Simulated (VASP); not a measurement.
How long does r²SCAN take for Lu2Se3?

The system is a crystal of composition Lu2Se3. A run at the r²SCAN level (5 atoms, 6×6×3 k mesh) finished in 33 min in VASP, with 1 MPI rank on an Intel Xeon Platinum 8488C (Sapphire Rapids).

Cell: 5 atoms, space group P-3m1, edges of 4.051, 4.051 and 10.605 Å, angles of 90°, 90° and 120°, 30.14 Å³ per atom. Single points with forces, stress and bands on a path, run with VASP 6.6.1. Settings: plane waves to 520 eV with PAW (Lu, Se); a 6×6×3 k mesh; no spin polarisation. Hardware for each run: 1 MPI rank on an Intel Xeon Platinum 8488C (Sapphire Rapids).

Method  Gap (eV)  Pressure (GPa)  Largest force (eV/Å)  Wall time
PBE     1.93      0.2             0.039                 8.9 min
RPBE    2.01      2.0             0.204                 9.7 min
SCAN    2.32      −1.6            0.265                 33 min
r²SCAN  2.36      −0.7            0.140                 33 min

On like hardware and at like settings, r²SCAN took about 3.4 times as long as RPBE. No ratio to RPBE is drawn for SCAN, because of possibly different loads on the hosts. The gap is 0.43 eV wider with r²SCAN than with PBE.

The r²SCAN run was launched with:
    mpirun -np 1 vasp_std > vasp.out

Times are wall-clock times, each measured once on a host shared with other jobs, which makes it rough. Gaps are read on the k mesh, which can miss the band edges. Results belong to these settings; their convergence is not shown here.
